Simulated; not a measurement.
# How long does r²SCAN take for La2SnS5?

The system is a crystal of composition La2SnS5. A run at the r²SCAN level (16 atoms, 4×3×8 k mesh) needed 1.7 min, on 1 thread of an Intel Xeon 6975P-C (Granite Rapids). Every run below took under five minutes.

Cell: 16 atoms, space group Pbam, edges of 7.984, 11.334 and 4.019 Å, angles of 90°, 22.73 Å³ per atom. Single points with forces and stress, computed with an electronic-structure code. Settings: no spin polarisation.

| Method | Basis | k mesh | Gap (eV) | Pressure (GPa) | Largest force (eV/Å) | Wall time | Hardware | Notes |
| --- | --- | --- | --- | --- | --- | --- | --- | --- |
| PBE | PAW, 420 eV | 2×2×4 | 0.10 | 0.9 | 0.207 | 27 s | 1 thread, Arm Neoverse V2 |  |
| r²SCAN | PAW, 500 eV | 4×3×8 | 0.22 | 0.2 | 0.018 | 1.7 min | 1 thread, Intel Xeon 6975P-C (Granite Rapids) | also populations, fields on a grid and field gradients |

No ratio is drawn from the two times, since the runs differ in hardware and settings.

The r²SCAN run was launched with `dft run input.yaml --threads 1 --pin off --max-ram 2560MiB --backend cpu --events-out ev --progress --plain --runs-dir out`.

Each time is the wall time of a single run on a shared host, where other jobs can slow it. The times of the program are those of a development build of December 2026. Gaps are read on the k mesh, which can miss the band edges. The results hold for the settings shown, and need not be converged.
